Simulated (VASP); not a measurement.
# CmMn at 2 levels of theory: results, times and hardware

The system is a crystal of composition CmMn. A run at the r²SCAN level (2 atoms, 10×10×10 k mesh) finished in 28 min in VASP, with 1 MPI rank on an Intel Xeon.

Cell: 2 atoms, space group Pm-3m, edges of 3.601, 3.601 and 3.600 Å, angles of 90°, 23.34 Å³ per atom. Single point with forces, stress and populations, computed with VASP 6.6.1. Settings: plane waves to 800 eV with PAW (Cm, Mn_pv); a 10×10×10 k mesh; spin-polarised. r²SCAN took 28 min with 1 MPI rank on an Intel Xeon. Result: no gap, pressure −0.5 GPa, net moment 3.57 μB.

The time of r²SCAN includes a first step with PBE, which took 12 min.

Another cell: 2 atoms, edges of 3.489, 3.489 and 3.507 Å, angles of 90°, 21.35 Å³ per atom. Single point with forces, stress and fields on a grid, run with VASP 6.6.1. Settings: plane waves to 500 eV with PAW (Cm, Mn_pv); a 10×10×10 k mesh; no spin polarisation. PBE took 4.8 min with 1 MPI rank on an AMD EPYC (Zen 3). Result: no gap, pressure −23.6 GPa.

Each step of the r²SCAN run was launched with `mpirun -np 1 vasp_std > vasp.out`.

Each time is the wall time of a single run on a shared host, where other jobs can slow it. Some runs may not have reached the lowest state. The results hold for the settings shown, and need not be converged.
